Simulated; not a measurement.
# Timings for GaNHOClF: HF and r²SCAN

GaNHOClF has 6 atoms, and is taken here with a charge of +1 and with spin multiplicity 1. A run at the r²SCAN-D4/def2-SVP level (97 basis functions) took 2.2 s, on 1 thread of an Intel Xeon at 2.7 GHz.

Neighbour distances: Ga–Cl 2.08 Å, Ga–F 1.75 Å, N–O 1.13 Å, N–H 1.22 Å. No bond of normal length joins GaClF and NHO, which come within 1.96 Å. Single points, run with an electronic-structure code. Hardware for each run: 1 thread of an Intel Xeon at 2.7 GHz.
- r²SCAN-D4 (def2-SVP, 97 functions; no search from other starts): 2.2 s; energy −2614.42147 hartree, HOMO–LUMO gap 2.36 eV
- HF (STO-3G, 43 functions): 0.49 s; energy −2581.34984 hartree

No cost ratio is given, since the runs differ in settings.

The r²SCAN-D4/def2-SVP run was launched with `dft run input.yaml --threads 1 --pin off --max-ram 2610MiB --events-out events.jsonl --progress --plain --runs-dir runs`.

Each time is the wall time of a single run on a host shared with other jobs, which makes it rough. The program was a development build of December 2026, and later builds may differ in speed. Unless noted, its times include a search for a lower state from other starts. Results belong to these settings; their convergence is not shown here.
